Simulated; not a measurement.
# The cost of calculations on Si20H28

Si20H28 has 48 atoms, and is taken here as neutral and with spin multiplicity 3, which need not be its ground state. A run at the PBE0-D4/def2-SVP level (500 basis functions) finished in 12 s, on one NVIDIA H100 GPU and 2 threads of an AMD EPYC 7R13 (Zen 3). Every run below took under a minute.

Neighbour distances: Si–Si 2.35 to 2.36 Å, Si–H 1.51 Å. Single points, computed with an electronic-structure code. Settings: unrestricted; no search from other starts. Each one ran with one NVIDIA H100 GPU and 2 threads of an AMD EPYC 7R13 (Zen 3).

| Method | Basis | Energy (hartree) | Wall time | Notes |
| --- | --- | --- | --- | --- |
| PBE-D4 | def2-SVP (500 functions) | −5802.06569 | 10 s | density fitting; started from an earlier run |
| B97M-V | STO-3G (208 functions) | −5739.29109 | 20 s |  |
| PBE0-D4 | def2-SVP (500 functions) | −5802.64035 | 12 s | density fitting |

No ratio to PBE-D4/def2-SVP is drawn for B97M-V/STO-3G or PBE0-D4/def2-SVP, since the runs differ in settings.

The PBE0-D4/def2-SVP run was launched with `dft run in.yaml --threads 2 --pin off --events-out ev --progress --plain --max-ram 20480MiB --backend cuda --devices 0, --max-vram 18GiB`.

Each time is the wall time of a single run on a shared host, where other jobs can slow it. Other jobs may have used the GPU too. The times of the program are those of a development build of December 2026. The results hold for the settings shown, and need not be converged.
